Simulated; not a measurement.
# The cost of calculations on C5H3PS

C5H3PS (SMILES P#Cc1cccs1) has 10 atoms, and is taken here as neutral and with spin multiplicity 1. A run at the CCSD(T)/def2-SVP level (121 basis functions) finished in 22 s, on 2 threads of an Intel Xeon at 2.7 GHz.

Neighbour distances: C–S 1.72 to 1.76 Å, C–P 1.56 Å, C–C 1.38 to 1.42 Å, C–H 1.09 Å. Single points, computed with an electronic-structure code. Each run used 2 threads of an Intel Xeon at 2.7 GHz.
- PBE0 (def2-SVPD, 175 functions; also forces): 9.3 s; energy −930.97247 hartree, HOMO–LUMO gap 4.46 eV, dipole 2.03 D
- MP2 (def2-TZVPP, 281 functions; 15 frozen orbitals): 18 s; energy −930.47787 hartree, correlation energy −1.09993 hartree
- CCSD(T) (def2-SVP, 121 functions; 15 frozen orbitals): 22 s; energy −929.88520 hartree, correlation energy −0.97568 hartree

No ratio to PBE0/def2-SVPD is drawn for MP2/def2-TZVPP or CCSD(T)/def2-SVP, since the runs differ in settings.

Another geometry was used too. Neighbour distances: C–S 1.72 to 1.75 Å, C–P 1.56 Å, C–C 1.36 to 1.40 Å, C–H 1.07 to 1.08 Å. Single point, computed with an electronic-structure code. Settings: def2-SVP (121 functions); no search from other starts. r²SCAN-D4 took 3.3 s on 2 threads of an Intel Xeon at 2.7 GHz. Result: energy −931.29672 hartree.

The CCSD(T)/def2-SVP run was launched with `dft run input.yaml --threads 2 --pin off --max-ram 4350MiB --events-out events.jsonl --progress --plain --runs-dir runs`.

Each time is the wall time of a single run on a host shared with other jobs, which makes it rough. The times of the program are those of a development build of December 2026. Unless noted, its times include a search for a lower state from other starts. Results belong to these settings; their convergence is not shown here.
